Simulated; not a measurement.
# What HF and r²SCAN cost for GaAlGeH5F

GaAlGeH5F has 9 atoms, and is taken here as neutral and with spin multiplicity 1. A run at the r²SCAN-D4/def2-SVP level (121 basis functions) took 1.9 s, on 2 threads of an Intel Xeon 6975P-C (Granite Rapids).

Neighbour distances include: Al–Ge 2.67 Å, Ga–F 2.04 Å, Al–F 1.84 Å, Ge–H 1.70 to 1.77 Å. Single points, run with an electronic-structure code. Hardware for each run: 2 threads of an Intel Xeon 6975P-C (Granite Rapids).
- r²SCAN-D4 (def2-SVP, 121 functions; no search from other starts): 1.9 s; energy −4346.43070 hartree, HOMO–LUMO gap 3.63 eV
- HF (STO-3G, 55 functions): 2.4 s; energy −4292.45822 hartree

No ratio is drawn from the two times, since the runs differ in settings.

The r²SCAN-D4/def2-SVP run was launched with `dft run input.yaml --threads 2 --pin off --max-ram 4350MiB --events-out events.jsonl --progress --plain --runs-dir runs`.

Each time is the wall time of a single run on a shared host, where other jobs can slow it. The times of the program are those of a development build of December 2026. Unless noted, its times include a search for a lower state from other starts. The results hold for the settings shown, and need not be converged.
